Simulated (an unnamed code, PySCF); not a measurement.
# What PBE and CCSD(T) cost for C2H2Cl

C2H2Cl has 5 atoms, and is taken here as neutral and with spin multiplicity 2. A run at the CCSD(T)/def2-TZVPP level (132 basis functions) finished in 36 s in the unnamed code, on 2 threads of an Arm Neoverse V1.

Neighbour distances: C–Cl 1.75 Å, C–C 1.30 Å, C–H 1.08 Å. Single points, computed with the unnamed code. Settings: def2-TZVPP (132 functions); unrestricted. Each one ran with 2 threads of an Arm Neoverse V1.

| Method | Energy (hartree) | Correlation energy (hartree) | Wall time | Notes |
| --- | --- | --- | --- | --- |
| PBE-D4 | −537.25819 | – | 1.6 s |  |
| r²SCAN-D4 | −537.47083 | – | 4.4 s |  |
| B3LYP-D4 | −537.56852 | – | 2.2 s |  |
| PBE0-D4 | −537.29995 | – | 2.4 s |  |
| ωB97M-V | −537.48435 | – | 7.5 s |  |
| CCSD(T) | −536.88067 | −0.53059 | 36 s | 7 frozen orbitals |

No ratio to PBE-D4 is drawn for the higher levels, because of different settings or searches for a lower state. ⟨S²⟩ of the unrestricted determinant reaches 0.95, against 0.75 for a pure spin state.

Another geometry was used too. Neighbour distances: C–Cl 1.75 Å, C–C 1.31 Å, C–H 1.09 Å. Single points, run with PySCF 2.14.0 (with in-house routines). Settings: def2-TZVP (111 functions); unrestricted; density fitting. Each one ran with 1 thread of an Intel Xeon Platinum 8581C (Emerald Rapids).

| Method | Energy (hartree) | Dipole (D) |
| --- | --- | --- |
| PBE-D3(BJ) | −537.25772 | 0.74 |
| M06-L | −537.52620 | 0.98 |
| HF | −536.34895 | 1.16 |
| PBE0-D3(BJ) | −537.29910 | 0.87 |

No ratio to PBE-D3(BJ) is drawn for M06-L or PBE0-D3(BJ), because of different settings or a very short run. ⟨S²⟩ of the unrestricted determinant reaches 0.98, against 0.75 for a pure spin state.

The CCSD(T)/def2-TZVPP run was launched with `dft run in.yaml --threads 2 --pin off --events-out ev --progress --plain --max-ram 4352MiB`.

Times are wall-clock times, each measured once on a host shared with other jobs, which makes it rough. The unnamed code was a development build of December 2026, and later builds may differ in speed. Unless noted, its times include a search for a lower state from other starts. The results hold for the settings shown, and need not be converged.
